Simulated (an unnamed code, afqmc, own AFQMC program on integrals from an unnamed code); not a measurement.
# What PBE and full CI cost for SbH

SbH has 2 atoms, and is taken here as neutral and with spin multiplicity 1. A run at the full CI/def2-TZVPP level (64 basis functions) needed 14 s in the unnamed code, on one NVIDIA H100 GPU and 2 threads of an AMD EPYC 7R13 (Zen 3).

Neighbour distances: Sb–H 1.71 Å. The geometry need not be a minimum. Single points, run with the unnamed code. Settings: core potential.

| Method | Basis | Energy (hartree) | Correlation energy (hartree) | Wall time | Hardware | Notes |
| --- | --- | --- | --- | --- | --- | --- |
| PBE | def2-TZVPP (64 functions) | −240.79309 | – | 11 s | 1 thread, Intel Xeon at 2.5 GHz | unrestricted |
| B97M-V | def2-TZVPP (64 functions) | −240.79525 | – | 38 s | 1 thread, Intel Xeon at 2.5 GHz | unrestricted |
| r²SCAN | def2-TZVPP (64 functions) | −240.89673 | – | 19 s | 1 thread, Intel Xeon at 2.5 GHz | unrestricted |
| HF | def2-TZVPP (64 functions) | −239.82197 | – | 5.0 s | 1 thread, Intel Xeon at 2.5 GHz | unrestricted |
| B3LYP | def2-TZVPP (64 functions) | −240.88822 | – | 12 s | 1 thread, Intel Xeon at 2.5 GHz | unrestricted |
| PBE0 | def2-TZVPP (64 functions) | −240.80707 | – | 10 s | 1 thread, Intel Xeon at 2.5 GHz | unrestricted |
| ωB97M-V | def2-TZVPP (64 functions) | −240.76101 | – | 23 s | 1 thread, Intel Xeon at 2.5 GHz | unrestricted |
| B2PLYP | def2-TZVPP (64 functions) | −240.52205 | – | 13 s | 1 thread, Intel Xeon at 2.5 GHz | 9 frozen orbitals; unrestricted |
| MP2 | def2-TZVP (56 functions) | −239.90092 | −0.07916 | 8.0 s | 1 thread, Intel Xeon at 2.5 GHz | 9 frozen orbitals; unrestricted; also forces |
| RPA@PBE | def2-TZVPP (64 functions) | −239.99807 | −0.19160 | 19 s | 1 thread, Intel Xeon at 2.5 GHz | 9 frozen orbitals; unrestricted |
| MRCISD+Q(2,2) | def2-TZVPP (64 functions) | −239.91303 | – | 2.4 s | 1 × NVIDIA H100 + 2 threads, AMD EPYC 7R13 (Zen 3) | frozen core |
| CCSD(T) | def2-TZVPP (64 functions) | −240.17352 | −0.39909 | 8.5 s | 1 thread, Intel Xeon at 2.5 GHz | no frozen orbitals |
| CCSD(T) | def2-QZVPP (112 functions) | −239.91557 | −0.13935 | 4.7 s | 1 thread, Arm Neoverse V1 | 9 frozen orbitals |
| full CI | def2-TZVPP (64 functions) | −239.91218 | – | 14 s | 1 × NVIDIA H100 + 2 threads, AMD EPYC 7R13 (Zen 3) | 9 frozen orbitals |

No ratio to PBE/def2-TZVPP is drawn for the higher levels, because of different hardware or settings or searches for a lower state. ⟨S²⟩ of the unrestricted determinant reaches 1.03, against 0.00 for a pure spin state. A busy host probably lengthened several of these runs.

The geometry is the same as above. Single points, computed with afqmc (an in-house AFQMC program). Settings: 6 correlated electrons; integrals made beforehand.

| Method | Basis | Energy (hartree) | Hardware | Notes |
| --- | --- | --- | --- | --- |
| AFQMC/HF | def2-SVP (31 functions) | −239.87093 | 1 × NVIDIA H100 + 2 threads, AMD EPYC 7R13 (Zen 3) | phaseless, with the HF trial state; statistical error 0.75 millihartree |
| AFQMC/HF | def2-TZVPP (64 functions) | −239.90931 | 1 thread, Intel Xeon 6975P-C (Granite Rapids) | phaseless, with the HF trial state; statistical error 2.37 millihartree |

The full CI/def2-TZVPP run was launched with `dft run in.yaml --threads 2 --pin off --events-out ev --progress --plain --max-ram 49920MiB --backend cuda --devices 0, --max-vram 37GiB`.

Times are wall-clock times, each measured once on a host shared with other jobs, which makes it rough. Other jobs may have used the GPU too. The times of the unnamed code are those of a development build of December 2026. Unless noted, its times include a search for a lower state from other starts. The results hold for the settings shown, and need not be converged.
